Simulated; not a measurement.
# What PBE and r²SCAN cost for C

The system is a crystal of composition C. A run at the r²SCAN level (4 atoms, 16×16×4 k mesh) took 3.1 min, on 1 thread of an Arm Neoverse N1. Every run below took under five minutes.

Cell: 4 atoms, space group C2/m, edges of 2.466, 2.466 and 8.608 Å, angles of 94.8°, 94.8° and 60°, 11.28 Å³ per atom. Single points, run with an electronic-structure code. Settings: a 16×16×4 k mesh; no spin polarisation. Each run used 1 thread of an Arm Neoverse N1.

| Method | Basis | Gap (eV) | Pressure (GPa) | Wall time | Notes |
| --- | --- | --- | --- | --- | --- |
| PBE | PAW, 420 eV | 1.04 | – | 14 s | started from an earlier run; also analysis of states |
| r²SCAN | PAW, 500 eV | 1.10 | −3.0 | 3.1 min | also forces, stress, bands on a path, DOS, Bader charges, populations and fields on a grid |

No ratio is drawn from the two times, since the runs differ in settings.

The r²SCAN run was launched with `dft run input.yaml --threads 1 --pin off --max-ram 2560MiB --backend cpu --events-out ev --progress --plain --runs-dir out`.

Times are wall-clock times, each measured once on a host shared with other jobs, which makes it rough. The program was a development build of December 2026, and later builds may differ in speed. Gaps are read on the k mesh, which can miss the band edges. Results belong to these settings; their convergence is not shown here.
